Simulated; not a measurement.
# Al2N2: results and run times by method

Al2N2 has 4 atoms, and is taken here as neutral and with spin multiplicity 1. A run at the CCSD(T)/def2-TZVPP level (146 basis functions) needed 9.0 s, on 4 threads of an Intel Xeon Platinum 8581C (Emerald Rapids), building on an earlier run.

Neighbour distances: Al–N 1.86 Å, N–N 1.18 Å. Single points, computed with an electronic-structure code. Settings: no search from other starts; started from an earlier run. Each run used 4 threads of an Intel Xeon Platinum 8581C (Emerald Rapids).

| Method | Basis | Energy (hartree) | Correlation energy (hartree) | HOMO–LUMO gap (eV) | Dipole (D) | Wall time | Notes |
| --- | --- | --- | --- | --- | --- | --- | --- |
| BLYP-D4 | def2-TZVP (136 functions) | −594.37728 | – | – | – | 1.0 s |  |
| PBE-D4 | def2-TZVP (136 functions) | −593.97502 | – | – | 0.03 | 2.1 s | also forces |
| r²SCAN-D4 | def2-TZVP (136 functions) | −594.23283 | – | – | – | 3.1 s |  |
| PBE0-D4 | def2-TZVP (136 functions) | −593.99959 | – | 1.61 | – | 1.9 s |  |
| r²SCAN0-D4 | def2-TZVP (136 functions) | −594.19727 | – | 1.77 | – | 8.5 s |  |
| CCSD(T) | def2-TZVPP (146 functions) | −593.26718 | −0.55034 | – | – | 9.0 s | 12 frozen orbitals |

No ratio to PBE-D4/def2-TZVP is drawn for the higher levels, since the runs differ in settings.

The CCSD(T)/def2-TZVPP run was launched with `dft run in.yaml --threads 4 --pin off --events-out ev --progress --plain --max-ram 3916MiB`.

Times are wall-clock times, each measured once on a host shared with other jobs, which makes it rough. The program was a development build of December 2026, and later builds may differ in speed. The results hold for the settings shown, and need not be converged.
